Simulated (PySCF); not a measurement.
# How long does PBE0 take for C5H10O?

C5H10O (SMILES C=CCCOC) has 16 atoms, and is taken here as neutral and with spin multiplicity 1. An NMR calculation at the PBE0/pcSseg-1 level (152 basis functions) needed 12 s in PySCF, on 1 thread of an AMD EPYC 9B45 (Zen 5). Every run below took under a minute.

Neighbour distances: C–O 1.40 to 1.41 Å, C–C 1.32 to 1.53 Å, C–H 1.08 to 1.10 Å. NMR calculations with field gradients, run with PySCF 2.14.0 (with in-house routines). Settings: pcSseg-1 (152 functions); density fitting.
- PBE0 (also fields on a grid): 12 s on 1 thread of an AMD EPYC 9B45 (Zen 5); mean C shielding 97.3 ppm, mean H shielding 27.81 ppm, HOMO–LUMO gap 7.74 eV
- mPW1PW91: 23 s on 1 thread of an Arm Neoverse N1; mean C shielding 96.5 ppm, mean H shielding 27.87 ppm, HOMO–LUMO gap 7.78 eV

No cost ratio is given, since the runs differ in hardware and settings.

Times are wall-clock times, each measured once on a shared host, where other jobs can slow it. Results belong to these settings; their convergence is not shown here.
